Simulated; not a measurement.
# Si64C64N: results and run times by method

The system is a supercell of composition Si64C64N with a charge of +1 per cell. A run at the HSE06 level (129 atoms, 1×1×1 shifted k mesh) needed 96 s, on one NVIDIA H100 GPU and 4 threads of an AMD EPYC 7R13 (Zen 3), building on an earlier run. Every run below took under five minutes.

Cell: 129 atoms, edges of 12.388 Å, angles of 60°, 10.42 Å³ per atom. Single points with forces, run with an electronic-structure code. Settings: spin-polarised; total moment held. Each run used one NVIDIA H100 GPU and 4 threads of an AMD EPYC 7R13 (Zen 3).

| Method | Basis | k mesh | Gap (eV) | Largest force (eV/Å) | Net moment (μB) | Wall time | Notes |
| --- | --- | --- | --- | --- | --- | --- | --- |
| PBE | PAW (an earlier set), 420 eV | 2×2×2 shifted | none | 0.124 | 2.00 | 36 s | started from an earlier run; also populations, field gradients and analysis of states |
| r²SCAN | PAW (an earlier set), 500 eV | 2×2×2 shifted | 0.42 | 0.214 | 2.00 | 22 s |  |
| HSE06 | PAW (an earlier set), 420 eV | 1×1×1 shifted | 1.35 | 0.531 | 2.00 | 96 s | started from an earlier run; also populations, field gradients and analysis of states |

No ratio to PBE is drawn for r²SCAN or HSE06, since the runs differ in settings.

Each time is the wall time of a single run on a host shared with other jobs, which makes it rough. Other jobs may have used the GPU too. The program was a development build of December 2026, and later builds may differ in speed. With spin, its times can include a search for a lower state. Gaps lie between the cell's highest filled and lowest empty level on the k mesh. Results belong to these settings; their convergence is not shown here.
